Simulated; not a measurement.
PHTeF: results and run times by method

PHTeF (SMILES FP[Te-]) has 4 atoms, and is taken here with a charge of −1 and with spin multiplicity 1. A run at the CCSD(T)/def2-TZVPPD level (164 basis functions) finished in 56 s, on 2 threads of an Arm Neoverse V2.

Neighbour distances: P–Te 2.46 Å, P–F 1.72 Å, P–H 1.44 Å. Single points, computed with an electronic-structure code. Settings: core potential. Each run used 2 threads of an Arm Neoverse V2.

Method   Basis                        Energy (hartree)  Correlation energy (hartree)  HOMO–LUMO gap (eV)  Wall time  Notes
PBE0     def2-TZVPD (151 functions)   −709.77244        –                             3.86                3.3 s      also forces
CCSD(T)  def2-TZVPPD (164 functions)  −708.79849        −0.89506                      –                   56 s       10 frozen orbitals

No cost ratio is given, since the runs differ in settings.

Another geometry was used too. Neighbour distances: P–Te 2.33 Å, P–F 1.72 Å, P–H 1.41 Å. Single point, computed with an electronic-structure code. Settings: def2-SVPD (90 functions); no search from other starts; core potential. r²SCAN-D4 took 1.6 s on 2 threads of an Arm Neoverse V2. Result: energy −709.77654 hartree, HOMO–LUMO gap 3.14 eV.

The highest filled level lies above zero in at least one run, where the extra charge is then held only by the finite basis.

The CCSD(T)/def2-TZVPPD run was launched with:
    dft run input.yaml --threads 2 --pin off --max-ram 4350MiB --events-out events.jsonl --progress --plain --runs-dir runs

Times are wall-clock times, each measured once on a shared host, where other jobs can slow it. The program was a development build of December 2026, and later builds may differ in speed. Unless noted, its times include a search for a lower state from other starts. The results hold for the settings shown, and need not be converged.
